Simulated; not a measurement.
# The cost of calculations on MgB2H8

The system is a periodic cell of composition MgB2H8. A run at the r²SCAN level (22 atoms, 5×5×5 k mesh) needed 16 s, on 1 thread of an Intel Xeon 6975P-C (Granite Rapids). Every run below took under a minute.

Cell: 22 atoms, space group P-4n2, edges of 5.621, 5.621 and 5.948 Å, angles of 90°, 8.54 Å³ per atom. Single points with forces, stress, populations and field gradients, run with an electronic-structure code. Settings: a 5×5×5 k mesh; no spin polarisation. Each one ran with 1 thread of an Intel Xeon 6975P-C (Granite Rapids).

| Method | Basis | Gap (eV) | Pressure (GPa) | Largest force (eV/Å) | Wall time | Notes |
| --- | --- | --- | --- | --- | --- | --- |
| PBE | PAW, 420 eV | 6.08 | 0.7 | 0.185 | 8.8 s | also fields on a grid |
| r²SCAN | PAW, 500 eV | 6.50 | −0.7 | 0.108 | 16 s |  |

No cost ratio is given, since the runs differ in settings.

The r²SCAN run was launched with `dft run input.yaml --threads 1 --pin off --max-ram 2560MiB --backend cpu --events-out ev --progress --plain --runs-dir out`.

Times are wall-clock times, each measured once on a shared host, where other jobs can slow it. The times of the program are those of a development build of December 2026. Gaps are read on the k mesh, which can miss the band edges. The results hold for the settings shown, and need not be converged.
